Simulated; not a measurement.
# C6H14Cl2O2Ti: results and run times by method

C6H14Cl2O2Ti has 25 atoms, and is taken here as neutral and with spin multiplicity 3, which need not be its ground state. A run at the PBE0-D4/def2-TZVP level (451 basis functions) took 13 s, on one NVIDIA H100 GPU and 2 threads of an AMD EPYC 7R13 (Zen 3). Every run below took under a minute.

Neighbour distances include: Ti–Cl 2.23 Å, Ti–O 1.76 Å, C–O 1.42 Å, C–C 1.53 Å. Single points, run with an electronic-structure code. Settings: def2-TZVP (451 functions); unrestricted; no search from other starts; density fitting. Each one ran with one NVIDIA H100 GPU and 2 threads of an AMD EPYC 7R13 (Zen 3).

| Method | Energy (hartree) | Wall time | Notes |
| --- | --- | --- | --- |
| PBE-D4 | −2156.62767 | 10 s | started from an earlier run |
| r²SCAN-D4 | −2157.38826 | 11 s | started from an earlier run |
| PBE0-D4 | −2156.73562 | 13 s |  |

No ratio to PBE-D4 is drawn for r²SCAN-D4 or PBE0-D4, because of different settings or a start from an earlier run.

The PBE0-D4 run was launched with `dft run in.yaml --threads 2 --pin off --events-out ev --progress --plain --max-ram 32768MiB --backend cuda --devices 0, --max-vram 18GiB`.

Times are wall-clock times, each measured once on a host shared with other jobs, which makes it rough. Other jobs may have used the GPU too. The program was a development build of December 2026, and later builds may differ in speed. Results belong to these settings; their convergence is not shown here.
